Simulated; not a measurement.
# What PBE and r²SCAN cost for TiCuF4

The system is a crystal of composition TiCuF4. A run at the r²SCAN level (6 atoms, 8×8×12 k mesh) took 3.9 min, on 1 thread of an Arm Neoverse V1.

Cell: 6 atoms, space group Cmmm, edges of 5.002, 5.002 and 3.247 Å, angles of 90°, 90° and 95.4°, 13.48 Å³ per atom. Single points with populations, computed with an electronic-structure code. Settings: an 8×8×12 k mesh; spin-polarised. Each run used 1 thread of an Arm Neoverse V1.

| Method | Basis | Gap (eV) | Pressure (GPa) | Largest force (eV/Å) | Net moment (μB) | Wall time | Notes |
| --- | --- | --- | --- | --- | --- | --- | --- |
| PBE | PAW, 420 eV | 0.38 | – | – | 1.00 | 45 s | started from an earlier run; also analysis of states |
| r²SCAN | PAW, 500 eV | 0.73 | −3.8 | 0.100 | 1.00 | 3.9 min | also forces and stress |

No ratio is drawn from the two times, since the runs differ in settings.

The r²SCAN run was launched with `dft run input.yaml --threads 1 --pin off --max-ram 2560MiB --backend cpu --events-out ev --progress --plain --runs-dir out`.

Times are wall-clock times, each measured once on a host shared with other jobs, which makes it rough. The program was a development build of December 2026, and later builds may differ in speed. With spin, its times can include a search for a lower state. Gaps are read on the k mesh, which can miss the band edges. Some runs may not have reached the lowest state. Results belong to these settings; their convergence is not shown here.
